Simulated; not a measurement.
# CHSi3 at 2 levels of theory: results, times and hardware

CHSi3 (SMILES C1=[Si]2[Si-]=[Si]12) has 5 atoms, and is taken here with a charge of −1 and with spin multiplicity 1. A run at the CCSD(T)/def2-SVPD level (100 basis functions) finished in 12 s, on 1 thread of an Intel Xeon Platinum 8488C (Sapphire Rapids). Every run below took under a minute.

Neighbour distances: Si–Si 2.33 to 2.34 Å, Si–C 1.81 Å, C–H 1.09 Å. Single points, computed with an electronic-structure code. Hardware for each run: 1 thread of an Intel Xeon Platinum 8488C (Sapphire Rapids).
- MP2 (def2-TZVPPD, 198 functions; 16 frozen orbitals): 14 s; energy −905.69182 hartree, correlation energy −0.51883 hartree
- CCSD(T) (def2-SVPD, 100 functions; 16 frozen orbitals): 12 s; energy −905.32637 hartree, correlation energy −0.49550 hartree

No ratio is drawn from the two times, since the runs differ in settings.

The CCSD(T)/def2-SVPD run was launched with `dft run input.yaml --threads 1 --pin off --max-ram 2610MiB --events-out events.jsonl --progress --plain --runs-dir runs`.

Each time is the wall time of a single run on a host shared with other jobs, which makes it rough. The times of the program are those of a development build of December 2026. Unless noted, its times include a search for a lower state from other starts. The results hold for the settings shown, and need not be converged.
